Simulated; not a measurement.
# CH2F2OSi: results and run times by method

CH2F2OSi (SMILES O[CH][Si+](F)F) has 7 atoms, and is taken here with a charge of +1 and with spin multiplicity 2. A run at the CCSD(T)/def2-SVP level (84 basis functions) finished in 7.5 s, on 2 threads of an Intel Xeon 6975P-C (Granite Rapids).

Neighbour distances include: Si–F 1.57 Å, Si–C 1.78 Å, C–O 1.31 Å, O–H 0.98 Å. Single points, computed with an electronic-structure code. Settings: unrestricted. Hardware for each run: 2 threads of an Intel Xeon 6975P-C (Granite Rapids).

| Method | Basis | Energy (hartree) | Correlation energy (hartree) | Wall time | Notes |
| --- | --- | --- | --- | --- | --- |
| MP2 | def2-TZVPP (194 functions) | −602.61403 | −0.96759 | 2.5 s | 9 frozen orbitals |
| CCSD(T) | def2-SVP (84 functions) | −601.91765 | −0.78915 | 7.5 s | 9 frozen orbitals |

No cost ratio is given, since the runs differ in settings.

Another geometry was used too. Neighbour distances include: Si–F 1.55 to 1.56 Å, Si–C 1.82 Å, C–O 1.31 Å, O–H 0.97 Å. Single point, computed with an electronic-structure code. Settings: def2-SVP (84 functions); unrestricted; no search from other starts. r²SCAN-D4 took 1.3 s on 2 threads of an Intel Xeon 6975P-C (Granite Rapids). Result: energy −602.94802 hartree.

The CCSD(T)/def2-SVP run was launched with `dft run input.yaml --threads 2 --pin off --max-ram 4350MiB --events-out events.jsonl --progress --plain --runs-dir runs`.

Times are wall-clock times, each measured once on a shared host, where other jobs can slow it. The program was a development build of December 2026, and later builds may differ in speed. Unless noted, its times include a search for a lower state from other starts. The results hold for the settings shown, and need not be converged.
